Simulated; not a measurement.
# SiSbNH4: results and run times by method

SiSbNH4 has 7 atoms, and is taken here as neutral and with spin multiplicity 1. A run at the r²SCAN-D4/def2-SVP level (78 basis functions) needed 6.6 s, on 1 thread of an AMD EPYC (Zen 3). Every run below took under ten seconds.

Neighbour distances: Si–Sb 2.54 Å, Si–N 1.74 Å, Si–H 1.47 Å, N–H 1.01 Å. Single points, computed with an electronic-structure code. Hardware for each run: 1 thread of an AMD EPYC (Zen 3).

| Method | Basis | Energy (hartree) | Wall time | Notes |
| --- | --- | --- | --- | --- |
| r²SCAN-D4 | def2-SVP (78 functions) | −586.75547 | 6.6 s | no search from other starts; core potential |
| HF | STO-3G (45 functions) | −6592.98009 | 3.6 s |  |

No cost ratio is given, since the runs differ in settings. A busy host probably lengthened the run of HF/STO-3G.

The r²SCAN-D4/def2-SVP run was launched with `dft run input.yaml --threads 1 --pin off --max-ram 2610MiB --events-out events.jsonl --progress --plain --runs-dir runs`.

Each time is the wall time of a single run on a shared host, where other jobs can slow it. The times of the program are those of a development build of December 2026. Unless noted, its times include a search for a lower state from other starts. The results hold for the settings shown, and need not be converged.
